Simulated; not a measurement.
What PBE and CCSDT(Q) cost for GaHOF

GaHOF has 4 atoms, and is taken here with a charge of +1 and with spin multiplicity 3, which need not be its ground state. A run at the CCSDT(Q)/cc-pVDZ level (60 basis functions) finished in 1.9 min, on 1 thread of an Arm Neoverse V2.

Neighbour distances: Ga–F 1.76 Å, Ga–O 1.80 Å, O–H 0.96 Å. Single points, computed with an electronic-structure code.

Method    Basis                    Energy (hartree)  Correlation energy (hartree)  Wall time  Hardware                                            Notes
PBE       cc-pVDZ (60 functions)   −2099.64124       –                             9.0 s      1 thread, Arm Neoverse V2                           unrestricted
revPBE    cc-pVDZ (60 functions)   −2099.91034       –                             9.0 s      1 thread, Arm Neoverse V2                           unrestricted
r²SCAN    cc-pVDZ (60 functions)   −2100.01353       –                             21 s       1 thread, Arm Neoverse V2                           unrestricted
HF        cc-pVDZ (60 functions)   −2097.77628       –                             3.3 s      1 thread, Arm Neoverse V2                           unrestricted
B3LYP     cc-pVDZ (60 functions)   −2100.14329       –                             3.6 s      1 thread, Arm Neoverse V2                           unrestricted
PBE0      cc-pVDZ (60 functions)   −2099.66838       –                             3.8 s      1 thread, Arm Neoverse V2                           unrestricted
ωB97M-V   cc-pVDZ (60 functions)   −2099.94450       –                             15 s       1 thread, Arm Neoverse V2                           unrestricted
B2PLYP    cc-pVDZ (60 functions)   −2099.55052       –                             6.0 s      1 thread, Arm Neoverse V2                           16 frozen orbitals; unrestricted
MP2       cc-pVDZ (60 functions)   −2098.14878       −0.37840                      8.5 s      1 thread, Arm Neoverse V2                           16 frozen orbitals; restricted open-shell; also forces
RPA@PBE   cc-pVDZ (60 functions)   −2098.34526       −0.68181                      17 s       1 thread, Arm Neoverse V2                           16 frozen orbitals; unrestricted
CCSD(T)   cc-pVDZ (60 functions)   −2098.17248       −0.39619                      16 s       1 thread, Arm Neoverse V2                           16 frozen orbitals; unrestricted
CCSD(T)   cc-pVTZ (117 functions)  −2098.43068       −0.51692                      20 s       1 × NVIDIA H100 + 2 threads, AMD EPYC 7R13 (Zen 3)  16 frozen orbitals; unrestricted; also forces
CCSDT(Q)  cc-pVDZ (60 functions)   −2098.17441       −0.39811                      1.9 min    1 thread, Arm Neoverse V2                           16 frozen orbitals; unrestricted

No ratio to PBE/cc-pVDZ is drawn for the higher levels, because of different hardware or settings or searches for a lower state. CCSDT(Q)/cc-pVDZ lies 1.93 millihartree below CCSD(T)/cc-pVDZ.

The CCSDT(Q)/cc-pVDZ run was launched with:
    dft run in.yaml --threads 1 --pin off --events-out ev --progress --plain --max-ram 2393MiB

Times are wall-clock times, each measured once on a shared host, where other jobs can slow it. Other jobs may have used the GPU too. The times of the program are those of a development build of December 2026. Unless noted, its times include a search for a lower state from other starts. The results hold for the settings shown, and need not be converged.
